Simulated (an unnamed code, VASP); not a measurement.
# NbHg2N3: results and run times by method

The system is a crystal of composition NbHg2N3. A relaxation of cell and atoms at the r²SCAN+rVV10 level (6 atoms, 4×4×8 k mesh) finished in 90 s in the unnamed code, on 2 threads of an AMD EPYC 7R13 (Zen 3).

Starting cell: 6 atoms, space group Cmmm, edges of 5.934, 5.934 and 2.618 Å, angles of 90°, 90° and 63.9°, 13.80 Å³ per atom. Relaxation of cell and atoms, computed with the unnamed code. Settings: plane waves to 500 eV with PAW; a 4×4×8 k mesh; no spin polarisation. r²SCAN+rVV10 took 90 s on 2 threads of an AMD EPYC 7R13 (Zen 3). Result: relaxed volume 14.02 Å³/atom, no gap.

The cell is the same as at the start above. Single point with forces and stress, computed with VASP 6.6.1. Settings: plane waves to 600 eV with PAW (Hg, N, Nb_sv); a 4×4×6 k mesh; no spin polarisation; PBEsol. Result: no gap, pressure 0.4 GPa, largest force 0.015 eV/Å.

The r²SCAN+rVV10 run was launched with `dft run input.yaml --threads 2 --pin off --max-ram 20275MiB --backend cpu --events-out ev --progress --plain --runs-dir out`.

Times are wall-clock times, each measured once on a host shared with other jobs, which makes it rough. The unnamed code was a development build of December 2026, and later builds may differ in speed. The results hold for the settings shown, and need not be converged.
